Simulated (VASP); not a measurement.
The cost of calculations on KF

The system is a periodic cell of composition KF. A run at the r²SCAN level (2 atoms, 3×3×3 k mesh) needed 60 s in VASP, with 1 MPI rank on an Intel Xeon Platinum 8259CL (Cascade Lake).

Cell: 2 atoms, edges of 3.776 Å, angles of 60°, 19.03 Å³ per atom. Single points with forces and stress, run with VASP 6.6.1. Settings: a 3×3×3 k mesh; no spin polarisation.

Method  Basis                  Gap (eV)  Pressure (GPa)  Largest force (eV/Å)  Wall time  Hardware                                               Notes
PBE     PAW (F, K_sv), 600 eV  6.18      1.5             0.033                 5.4 s      1 MPI rank, Intel Xeon                                 also fields on a grid
r²SCAN  PAW (F, K_sv), 660 eV  6.84      −0.5            0.034                 60 s       1 MPI rank, Intel Xeon Platinum 8259CL (Cascade Lake)

No cost ratio is given, since the runs differ in hardware and settings. The time of r²SCAN includes a first step with PBE, which took 13 s.

Each step of the r²SCAN run was launched with:
    mpirun -np 1 vasp_std > vasp.out

Times are wall-clock times, each measured once on a host shared with other jobs, which makes it rough. Gaps are read on the k mesh, which can miss the band edges. Results belong to these settings; their convergence is not shown here.
